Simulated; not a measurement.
How long does CCSD(T) take for SnTe2?

SnTe2 has 3 atoms, and is taken here as neutral and with spin multiplicity 1. A run at the CCSD(T)/def2-TZVPP level (150 basis functions) needed 9.5 s, on 4 threads of an Arm Neoverse V2, building on an earlier run. Every run below took under ten seconds.

Neighbour distances: Te–Te 2.86 Å, Sn–Te 2.78 Å. Single points, run with an electronic-structure code. Settings: no search from other starts. Each run used 4 threads of an Arm Neoverse V2.

Method      Basis                       Energy (hartree)  Correlation energy (hartree)  HOMO–LUMO gap (eV)  Wall time  Notes
BLYP-D4     def2-TZVP (150 functions)   −750.32170        –                             1.10                1.4 s      core potential; started from an earlier run
revPBE-D4   def2-TZVP (150 functions)   −750.60660        –                             1.21                1.2 s      core potential; started from an earlier run
r²SCAN-D4   def2-TZVP (150 functions)   −750.74558        –                             1.41                2.9 s      core potential; started from an earlier run
HF          STO-3G (81 functions)       −19057.66154      –                             8.28                0.80 s
PBE0-D4     def2-TZVP (150 functions)   −750.48875        –                             2.66                2.0 s      core potential; started from an earlier run
r²SCAN0-D4  def2-TZVP (150 functions)   −750.65863        –                             2.80                3.5 s      core potential; started from an earlier run
PBE-QIDH    def2-TZVP (150 functions)   −749.95367        –                             –                   3.9 s      12 frozen orbitals; core potential; started from an earlier run
MP2         def2-TZVP (150 functions)   −748.67258        −1.21999                      –                   2.2 s      12 frozen orbitals; core potential; started from an earlier run
RPA@PBE     def2-TZVP (150 functions)   −748.95649        −1.54853                      –                   3.8 s      12 frozen orbitals; core potential; started from an earlier run
CCSD(T)     def2-TZVPP (150 functions)  −748.64218        −1.18959                      –                   9.5 s      12 frozen orbitals; core potential; started from an earlier run

No ratio to BLYP-D4/def2-TZVP is drawn for the higher levels, because of different settings or a start from an earlier run.

The CCSD(T)/def2-TZVPP run was launched with:
    dft run in.yaml --threads 4 --pin off --events-out ev --progress --plain --max-ram 3916MiB

Times are wall-clock times, each measured once on a shared host, where other jobs can slow it. The program was a development build of December 2026, and later builds may differ in speed. Results belong to these settings; their convergence is not shown here.
